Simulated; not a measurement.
# CrB24P25: results and run times by method

The system is a slab of composition CrB24P25. A run at the HSE06 level (50 atoms, 1×1×1 k mesh) took 61 s, on one NVIDIA GB300 GPU and 8 threads of an Arm Neoverse V2. Every run below took under five minutes.

Cell: 50 atoms, edges of 16.000, 16.000 and 15.000 Å, angles of 90°, 90° and 120°. Single points with forces, populations and analysis of states, computed with an electronic-structure code. Settings: a 1×1×1 k mesh; spin-polarised. Each run used one NVIDIA GB300 GPU and 8 threads of an Arm Neoverse V2.
- r²SCAN (plane waves to 500 eV with PAW): 18 s; gap 1.14 eV, largest force 0.417 eV/Å, net moment 3.00 μB
- HSE06 (plane waves to 420 eV with PAW): 61 s; largest force 0.658 eV/Å

No cost ratio is given, since the runs differ in settings. At one k point in this cell, the results of HSE06 may be off.

The HSE06 run was launched with `dft run in.yaml --threads 8 --pin off --max-ram 118750MiB --runs-dir r --events-out ev --progress --plain --backend cuda --devices 0,`.

Each time is the wall time of a single run on a shared host, where other jobs can slow it. Other jobs may have used the GPU too. The times of the program are those of a development build of December 2026. With spin, its times can include a search for a lower state. Gaps lie between the cell's highest filled and lowest empty level on the k mesh. Results belong to these settings; their convergence is not shown here.
